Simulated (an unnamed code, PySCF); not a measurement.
C3H3F3 at 15 levels of theory: results, times and hardware

C3H3F3 (SMILES FCC=C(F)F) has 9 atoms, and is taken here as neutral and with spin multiplicity 1. A run at the CCSD(T)/def2-TZVPP level (228 basis functions) needed 90 s in the unnamed code, on 4 threads of an Intel Xeon Platinum 8488C (Sapphire Rapids). Every run below took under five minutes.

Neighbour distances: C–F 1.31 to 1.39 Å, C–C 1.32 to 1.48 Å, C–H 1.08 to 1.09 Å. Single points, run with the unnamed code. Hardware for each run: 4 threads of an Intel Xeon Platinum 8488C (Sapphire Rapids).

Method     Basis                       Energy (hartree)  Correlation energy (hartree)  HOMO–LUMO gap (eV)  Dipole (D)  Wall time  Notes
LDA        def2-TZVPP (228 functions)  −412.83373        –                             5.52                –           1.1 s
revPBE-D4  def2-TZVPP (228 functions)  −415.68062        –                             5.63                –           1.6 s
B97M-V     def2-TZVPP (228 functions)  −415.69057        –                             6.27                –           4.8 s
r²SCAN-D4  def2-TZVPP (228 functions)  −415.60671        –                             6.11                1.49        3.1 s      also forces
HSE06-D4   def2-TZVPP (228 functions)  −415.35866        –                             7.18                –           1.9 s
LC-ωPBE    def2-TZVPP (228 functions)  −415.55509        –                             13.09               –           1.8 s
PBE0-D4    def2-TZVPP (228 functions)  −415.37722        –                             7.97                –           1.9 s
PBE-QIDH   def2-TZVPP (228 functions)  −415.31489        –                             –                   –           3.4 s      6 frozen orbitals
MP2        def2-QZVPP (432 functions)  −415.14948        −1.32404                      –                   –           13 s       6 frozen orbitals
RPA@PBE    def2-TZVPP (228 functions)  −415.60957        −1.87428                      –                   –           3.6 s      6 frozen orbitals
CCSD(T)    def2-TZVPP (228 functions)  −415.09217        −1.28481                      –                   –           90 s       6 frozen orbitals

At the same numerical settings on the same kind of machine, PBE-QIDH/def2-TZVPP took about 3.1 times as long as LDA/def2-TZVPP, RPA@PBE/def2-TZVPP about 3.2 times and CCSD(T)/def2-TZVPP about 81 times. No ratio to LDA/def2-TZVPP is drawn for r²SCAN-D4/def2-TZVPP or MP2/def2-QZVPP, since the runs differ in settings.

Neighbour distances: C–F 1.31 to 1.39 Å, C–C 1.32 to 1.48 Å, C–H 1.08 to 1.09 Å. Single points, computed with PySCF 2.14.0. Settings: 6-31G* (90 functions).

Method      Energy (hartree)  HOMO–LUMO gap (eV)  Dipole (D)  Hardware                         Notes
SVWN5       −412.62860        5.61                1.40        1 thread, Intel Xeon at 2.7 GHz  also forces
B3LYP       −415.59377        7.59                1.46        1 thread, Intel Xeon at 2.7 GHz  also forces
G₀W₀@B3LYP  –                 13.13               –           1 thread, Arm Neoverse V1

The GW gap is that between quasiparticle levels.

Neighbour distances: C–F 1.31 to 1.39 Å, C–C 1.32 to 1.48 Å, C–H 1.08 to 1.09 Å. Single points, computed with the unnamed code.

Method   Basis                       Energy (hartree)  Correlation energy (hartree)  HOMO–LUMO gap (eV)  Dipole (D)  Wall time  Hardware                                            Notes
PBE-D4   def2-TZVPP (228 functions)  −415.37213        –                             5.60                1.44        2.9 s      2 threads, AMD EPYC 7R13 (Zen 3)                    also forces
MP2      def2-QZVPP (432 functions)  −415.14948        −1.32404                      –                   –           3.0 s      1 × NVIDIA H100 + 2 threads, AMD EPYC 7R13 (Zen 3)  6 frozen orbitals
CCSD(T)  def2-TZVPP (228 functions)  −415.09217        −1.28481                      –                   –           2.9 s      1 × NVIDIA H100 + 2 threads, AMD EPYC 7R13 (Zen 3)  6 frozen orbitals

No ratio to PBE-D4/def2-TZVPP is drawn for MP2/def2-QZVPP or CCSD(T)/def2-TZVPP, since the runs differ in hardware and settings.

Neighbour distances at the start: C–F 1.32 to 1.36 Å, C–C 1.32 to 1.50 Å, C–H 1.08 to 1.10 Å. Geometry optimisation, computed with the unnamed code. Settings: def2-TZVP (204 functions). PBE0-D4 took 7.5 s on one NVIDIA H100 GPU and 2 threads of an AMD EPYC 7R13 (Zen 3). Result: energy −415.37146 hartree, dipole 2.43 D.

The CCSD(T)/def2-TZVPP (CPU) run was launched with:
    dft run in.yaml --threads 4 --pin off --events-out ev --progress --plain --max-ram 10444MiB

Each time is the wall time of a single run on a host shared with other jobs, which makes it rough. Other jobs may have used the GPU too. The unnamed code was a development build of December 2026, and later builds may differ in speed. Unless noted, its times include a search for a lower state from other starts. Results belong to these settings; their convergence is not shown here.
